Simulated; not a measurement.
# How long does r²SCAN take for SnNHOF?

SnNHOF (SMILES O[N+]#[Sn][F]) has 5 atoms, and is taken here with a charge of +1 and with spin multiplicity 1. A run at the r²SCAN-D4/def2-SVP level (73 basis functions) needed 1.7 s, on 1 thread of an Arm Neoverse V2. Every run below took under ten seconds.

Neighbour distances: Sn–F 2.10 Å, Sn–N 2.29 Å, N–O 1.23 Å, O–H 1.02 Å. Single points, run with an electronic-structure code. Each one ran with 1 thread of an Arm Neoverse V2.
- r²SCAN-D4 (def2-SVP, 73 functions; no search from other starts; core potential): 1.7 s; energy −444.13719 hartree
- HF (STO-3G, 43 functions): 0.60 s; energy −6189.20072 hartree

No ratio is drawn from the two times, since the runs differ in settings.

The r²SCAN-D4/def2-SVP run was launched with `dft run input.yaml --threads 1 --pin off --max-ram 2610MiB --events-out events.jsonl --progress --plain --runs-dir runs`.

Times are wall-clock times, each measured once on a shared host, where other jobs can slow it. The times of the program are those of a development build of December 2026. Unless noted, its times include a search for a lower state from other starts. Results belong to these settings; their convergence is not shown here.
